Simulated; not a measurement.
# How long does CCSD(T) take for ZnGeSiH3?

ZnGeSiH3 (SMILES [SiH2]=[GeH][Zn]) has 6 atoms, and is taken here as neutral and with spin multiplicity 2. A run at the CCSD(T)/def2-SVP level (96 basis functions) finished in 40 s, on 2 threads of an AMD EPYC 7R43 (Zen 3). Every run below took under a minute.

Neighbour distances: Zn–Ge 2.52 Å, Ge–Si 2.35 Å, Ge–H 1.61 Å, Si–H 1.51 Å. Single points, run with an electronic-structure code. Settings: unrestricted. Each run used 2 threads of an AMD EPYC 7R43 (Zen 3).

| Method | Basis | Energy (hartree) | Correlation energy (hartree) | Wall time | Notes |
| --- | --- | --- | --- | --- | --- |
| MP2 | def2-TZVPP (196 functions) | −4144.97339 | −1.17382 | 13 s | 19 frozen orbitals |
| CCSD(T) | def2-SVP (96 functions) | −4143.88512 | −0.69680 | 40 s | 19 frozen orbitals |

No ratio is drawn from the two times, since the runs differ in settings. ⟨S²⟩ of the unrestricted determinant reaches 1.09, against 0.75 for a pure spin state.

Another geometry was used too. Neighbour distances: Zn–Ge 2.43 Å, Ge–Si 2.33 Å, Ge–H 1.63 Å, Si–H 1.47 Å. Single point, computed with an electronic-structure code. Settings: def2-SVP (96 functions); unrestricted; no search from other starts. r²SCAN-D4 took 6.3 s on 2 threads of an AMD EPYC 7R43 (Zen 3). Result: energy −4146.97427 hartree.

The CCSD(T)/def2-SVP run was launched with `dft run input.yaml --threads 2 --pin off --max-ram 4350MiB --events-out events.jsonl --progress --plain --runs-dir runs`.

Times are wall-clock times, each measured once on a host shared with other jobs, which makes it rough. The times of the program are those of a development build of December 2026. Unless noted, its times include a search for a lower state from other starts. Results belong to these settings; their convergence is not shown here.
